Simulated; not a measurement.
# The cost of calculations on CH4GeNZn

CH4GeNZn has 8 atoms, and is taken here with a charge of +1 and with spin multiplicity 1. A run at the CCSD(T)/def2-SVP level (111 basis functions) needed 10 s, on 2 threads of an Intel Xeon 6975P-C (Granite Rapids). Every run below took under a minute.

Neighbour distances include: Zn–Ge 2.57 Å, Ge–N 2.08 Å, C–N 1.27 Å, Ge–H 1.59 Å. Single points, run with an electronic-structure code. Hardware for each run: 2 threads of an Intel Xeon 6975P-C (Granite Rapids).

| Method | Basis | Energy (hartree) | Correlation energy (hartree) | HOMO–LUMO gap (eV) | Wall time | Notes |
| --- | --- | --- | --- | --- | --- | --- |
| PBE0 | def2-TZVPD (215 functions) | −3950.81153 | – | 3.93 | 5.4 s | also forces |
| MP2 | def2-TZVPP (230 functions) | −3949.03004 | −1.41796 | – | 4.8 s | 16 frozen orbitals |
| CCSD(T) | def2-SVP (111 functions) | −3947.89858 | −0.90217 | – | 10 s | 16 frozen orbitals |

No ratio to PBE0/def2-TZVPD is drawn for MP2/def2-TZVPP or CCSD(T)/def2-SVP, since the runs differ in settings.

Another geometry was used too. Neighbour distances include: Zn–Ge 2.46 Å, Ge–N 2.09 Å, C–N 1.26 Å, Ge–H 1.59 Å. Single point, computed with an electronic-structure code. Settings: def2-SVP (111 functions); no search from other starts. r²SCAN-D4 took 1.1 s on 2 threads of an Intel Xeon 6975P-C (Granite Rapids). Result: energy −3950.72687 hartree, HOMO–LUMO gap 2.66 eV.

The CCSD(T)/def2-SVP run was launched with `dft run input.yaml --threads 2 --pin off --max-ram 4350MiB --events-out events.jsonl --progress --plain --runs-dir runs`.

Each time is the wall time of a single run on a host shared with other jobs, which makes it rough. The program was a development build of December 2026, and later builds may differ in speed. Unless noted, its times include a search for a lower state from other starts. Results belong to these settings; their convergence is not shown here.
